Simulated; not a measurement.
# Timings for CH2NO: PBE, full CI and more

CH2NO (SMILES N[C]=O) has 5 atoms, and is taken here as neutral and with spin multiplicity 4, which need not be its ground state. A run at the full CI/STO-3G level (17 basis functions) finished in 34 s, on 1 thread of an Arm Neoverse V2. Every run below took under five minutes.

Neighbour distances: C–O 1.20 Å, C–N 1.32 Å, N–H 1.01 to 1.02 Å. Single points, run with an electronic-structure code. Settings: STO-3G (17 functions); unrestricted. Each run used 1 thread of an Arm Neoverse V2.

| Method | Energy (hartree) | Correlation energy (hartree) | Wall time | Notes |
| --- | --- | --- | --- | --- |
| PBE | −166.52345 | – | 1.3 s |  |
| SVWN5 | −165.34887 | – | 0.74 s |  |
| r²SCAN | −166.65485 | – | 3.3 s |  |
| HF | −165.89366 | – | 0.12 s |  |
| B3LYP | −166.70540 | – | 1.4 s |  |
| PBE0 | −166.55454 | – | 1.4 s |  |
| ωB97M-V | −166.69790 | – | 18 s |  |
| B2PLYP | −166.46893 | – | 1.8 s | 3 frozen orbitals |
| MP2 | −165.97443 | −0.08078 | 0.12 s | 3 frozen orbitals |
| RPA@PBE | −166.09296 | −0.23791 | 1.6 s | 3 frozen orbitals |
| CCSD(T) | −166.00694 | −0.11329 | 0.24 s | 3 frozen orbitals |
| CCSDT | −166.00769 | −0.11403 | 1.0 s | 3 frozen orbitals |
| CCSDT(Q) | −166.00780 | −0.11414 | 1.4 s | 3 frozen orbitals |
| CCSDTQ | −166.00782 | −0.11416 | 72 s | 3 frozen orbitals |
| full CI | −166.00781 | – | 34 s | 3 frozen orbitals |

No ratio to PBE is drawn for the higher levels, because of different settings or searches for a lower state. CCSDTQ lies 0.88 millihartree below CCSD(T).

The full CI run was launched with `dft run job.yaml --threads 1 --pin off --max-ram 2610MiB --events-out events.jsonl --progress --plain --runs-dir runs`.

Each time is the wall time of a single run on a host shared with other jobs, which makes it rough. The times of the program are those of a development build of December 2026. Unless noted, its times include a search for a lower state from other starts. Results belong to these settings; their convergence is not shown here.
